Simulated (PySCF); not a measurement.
# What CAM-B3LYP and PBE0 cost for C7H12BN

C7H12BN (SMILES Bc1cccn1C(C)C) has 21 atoms, and is taken here as neutral and with spin multiplicity 1. An NMR calculation at the PBE0/pcSseg-1 level (213 basis functions) finished in 77 s in PySCF, on 1 thread of an Arm Neoverse N1.

Neighbour distances include: C–N 1.35 to 1.46 Å, C–C 1.39 to 1.52 Å, B–C 1.51 Å, C–H 1.09 to 1.10 Å. NMR calculations, run with PySCF 2.14.0 (with in-house routines). Settings: pcSseg-1 (213 functions); density fitting. Each one ran with 1 thread of an Arm Neoverse N1.

| Method | Mean C shielding (ppm) | Mean H shielding (ppm) | HOMO–LUMO gap (eV) | Wall time | Notes |
| --- | --- | --- | --- | --- | --- |
| CAM-B3LYP | 89.4 | 27.44 | 7.44 | 95 s |  |
| PBE0 | 93.3 | 27.37 | 5.24 | 77 s | also field gradients |

No ratio is drawn from the two times, since the runs differ in settings.

Each time is the wall time of a single run on a shared host, where other jobs can slow it. Results belong to these settings; their convergence is not shown here.
